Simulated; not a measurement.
# How long does CCSD(T) take for LiBHI?

LiBHI has 4 atoms, and is taken here as neutral and with spin multiplicity 1. A run at the CCSD(T)/def2-TZVPP level (114 basis functions) finished in 3.8 s, on 2 threads of an Arm Neoverse V2.

Neighbour distances: B–I 2.33 Å, Li–I 2.63 Å, Li–B 2.09 Å, B–H 1.20 Å. Single points, computed with an electronic-structure code. Settings: def2-TZVPP (114 functions); core potential. Hardware for each run: 2 threads of an Arm Neoverse V2.

| Method | Energy (hartree) | Correlation energy (hartree) | HOMO–LUMO gap (eV) | Wall time | Notes |
| --- | --- | --- | --- | --- | --- |
| PBE-D4 | −330.58179 | – | – | 0.90 s |  |
| r²SCAN-D4 | −330.75250 | – | – | 1.8 s |  |
| B3LYP-D4 | −330.77385 | – | – | 1.1 s |  |
| PBE0-D4 | −330.61833 | – | 3.84 | 1.0 s |  |
| ωB97M-V | −330.61977 | – | – | 4.2 s |  |
| CCSD(T) | −330.00508 | −0.64140 | – | 3.8 s | 5 frozen orbitals |

On like hardware and at like settings, ωB97M-V took about 2.3 times as long as r²SCAN-D4, and CCSD(T) about 2.1 times.

The CCSD(T) run was launched with `dft run in.yaml --threads 2 --pin off --events-out ev --progress --plain --max-ram 4352MiB`.

Each time is the wall time of a single run on a host shared with other jobs, which makes it rough. The times of the program are those of a development build of December 2026. Unless noted, its times include a search for a lower state from other starts. The results hold for the settings shown, and need not be converged.
